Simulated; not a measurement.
# CH3ClOSW: results and run times by method

CH3ClOSW (SMILES [CH3][W](=[O])(=[S])[Cl]) has 8 atoms, and is taken here as neutral and with spin multiplicity 1. A run at the CCSD(T)/def2-TZVPP level (244 basis functions) needed 4.6 min, on 4 threads of an Arm Neoverse V2.

Neighbour distances include: W–Cl 2.26 Å, W–S 2.12 Å, W–O 1.69 Å, W–C 2.09 Å. Single points, computed with an electronic-structure code. Settings: core potential. Each run used 4 threads of an Arm Neoverse V2.

| Method | Basis | Energy (hartree) | Correlation energy (hartree) | HOMO–LUMO gap (eV) | Dipole (D) | Wall time | Notes |
| --- | --- | --- | --- | --- | --- | --- | --- |
| BLYP-D4 | def2-TZVPP (244 functions) | −1040.86750 | – | 2.78 | – | 2.8 s |  |
| revPBE-D4 | def2-TZVPP (244 functions) | −1040.79668 | – | 2.83 | – | 2.7 s |  |
| B97M-V | def2-TZVPP (244 functions) | −1040.64277 | – | 3.25 | – | 13 s |  |
| r²SCAN-D4 | def2-TZVPP (244 functions) | −1040.81401 | – | 3.15 | 2.60 | 7.5 s | also forces |
| HSE06-D4 | def2-TZVPP (244 functions) | −1040.43268 | – | 3.97 | – | 4.3 s |  |
| LC-ωPBE | def2-TZVPP (244 functions) | −1040.56020 | – | 9.44 | – | 3.4 s |  |
| PBE0-D4 | def2-TZVPP (244 functions) | −1040.45379 | – | 4.74 | – | 4.1 s |  |
| B2PLYP | def2-TZVPP (244 functions) | −1040.43304 | – | – | – | 7.5 s | 12 frozen orbitals |
| MP2 | def2-QZVPP (425 functions) | −1039.55751 | −1.42605 | – | – | 23 s | 12 frozen orbitals |
| RPA@PBE | def2-TZVPP (244 functions) | −1039.93798 | −1.91892 | – | – | 7.0 s | 12 frozen orbitals |
| CCSD(T) | def2-TZVPP (244 functions) | −1039.44941 | −1.34834 | – | – | 4.6 min | 12 frozen orbitals |

On like hardware and at like settings, B2PLYP/def2-TZVPP took about 2.7 times as long as BLYP-D4/def2-TZVPP, RPA@PBE/def2-TZVPP about 2.5 times and CCSD(T)/def2-TZVPP about 100 times. No ratio to BLYP-D4/def2-TZVPP is drawn for r²SCAN-D4/def2-TZVPP or MP2/def2-QZVPP, since the runs differ in settings.

The CCSD(T)/def2-TZVPP run was launched with `dft run in.yaml --threads 4 --pin off --events-out ev --progress --plain --max-ram 10444MiB`.

Each time is the wall time of a single run on a shared host, where other jobs can slow it. The times of the program are those of a development build of December 2026. Unless noted, its times include a search for a lower state from other starts. Results belong to these settings; their convergence is not shown here.
